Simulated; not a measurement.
# What r²SCAN and PBE0 cost for C3H10AlNS

C3H10AlNS (SMILES C[S][AlH][N](C)C) has 16 atoms, and is taken here as neutral and with spin multiplicity 3, which need not be its ground state. A run at the PBE0/def2-SVPD level (211 basis functions) needed 20 s, on 4 threads of an Arm Neoverse V1. Every run below took under a minute.

Neighbour distances include: Al–S 2.20 Å, C–S 1.84 Å, Al–N 1.79 Å, C–N 1.45 Å. Single point, run with an electronic-structure code. Settings: def2-SVPD (211 functions); unrestricted. PBE0 took 20 s on 4 threads of an Arm Neoverse V1. Result: energy −814.82425 hartree.

Another geometry was used too. Neighbour distances include: Al–S 2.20 Å, C–S 1.84 Å, Al–N 1.80 Å, C–N 1.45 Å. Single point, run with an electronic-structure code. Settings: def2-SVP (142 functions); unrestricted; no search from other starts. r²SCAN-D4 took 3.6 s on 4 threads of an Arm Neoverse V1. Result: energy −815.12946 hartree.

The PBE0/def2-SVPD run was launched with `dft run input.yaml --threads 4 --pin off --max-ram 7830MiB --events-out events.jsonl --progress --plain --runs-dir runs`.

Times are wall-clock times, each measured once on a host shared with other jobs, which makes it rough. The program was a development build of December 2026, and later builds may differ in speed. Unless noted, its times include a search for a lower state from other starts. Results belong to these settings; their convergence is not shown here.
